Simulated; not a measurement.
The cost of calculations on CH4AlBF2Mg

CH4AlBF2Mg has 10 atoms, and is taken here as neutral and with spin multiplicity 1. A run at the r²SCAN-D4/def2-SVP level (112 basis functions) needed 2.6 s, on 2 threads of an Arm Neoverse V1. Every run below took under ten seconds.

Neighbour distances include: Mg–Al 2.73 Å, Al–F 1.66 to 1.84 Å, Mg–F 1.91 Å, Al–C 2.07 Å. Single points, run with an electronic-structure code. Hardware for each run: 2 threads of an Arm Neoverse V1.

Method     Basis                     Energy (hartree)  Wall time  Notes
r²SCAN-D4  def2-SVP (112 functions)  −707.16490        2.6 s      no search from other starts
HF         STO-3G (42 functions)     −696.41636        0.20 s

No cost ratio is given, since the runs differ in settings.

The r²SCAN-D4/def2-SVP run was launched with:
    dft run input.yaml --threads 2 --pin off --max-ram 4350MiB --events-out events.jsonl --progress --plain --runs-dir runs

Each time is the wall time of a single run on a shared host, where other jobs can slow it. The times of the program are those of a development build of December 2026. Unless noted, its times include a search for a lower state from other starts. Results belong to these settings; their convergence is not shown here.
